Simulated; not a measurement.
# Timings for Sn2S4: PBE, CCSD(T) and more

Sn2S4 has 6 atoms, and is taken here with a charge of +1 and with spin multiplicity 2. A run at the CCSD(T)/def2-SVP level (124 basis functions) finished in 59 s, on 4 threads of an Arm Neoverse V1, building on an earlier run.

Neighbour distances: Sn–Sn 3.36 Å, Sn–S 2.45 to 2.84 Å, S–S 2.07 Å. Single points, computed with an electronic-structure code. Settings: unrestricted; no search from other starts; core potential; started from an earlier run. Hardware for each run: 4 threads of an Arm Neoverse V1.

| Method | Basis | Energy (hartree) | Correlation energy (hartree) | Wall time | Notes |
| --- | --- | --- | --- | --- | --- |
| PBE-D4 | def2-TZVP (248 functions) | −2020.69634 | – | 7.5 s | also forces |
| r²SCAN-D4 | def2-TZVP (248 functions) | −2021.39872 | – | 16 s |  |
| B3LYP-D4 | def2-TZVP (248 functions) | −2021.56591 | – | 19 s |  |
| HSE06-D4 | def2-TZVP (248 functions) | −2020.77981 | – | 20 s |  |
| PBE0-D4 | def2-TZVP (248 functions) | −2020.81015 | – | 23 s |  |
| B2PLYP | def2-TZVP (248 functions) | −2020.41314 | – | 18 s | 28 frozen orbitals |
| MP2 | def2-TZVP (248 functions) | −2018.05393 | −1.28724 | 15 s | 28 frozen orbitals |
| CCSD(T) | def2-SVP (124 functions) | −2016.96198 | −0.77323 | 59 s | 28 frozen orbitals |

No ratio to PBE-D4/def2-TZVP is drawn for the higher levels, since the runs differ in settings.

The CCSD(T)/def2-SVP run was launched with `dft run in.yaml --threads 4 --pin off --events-out ev --progress --plain --max-ram 4787MiB`.

Times are wall-clock times, each measured once on a shared host, where other jobs can slow it. The times of the program are those of a development build of December 2026. The results hold for the settings shown, and need not be converged.
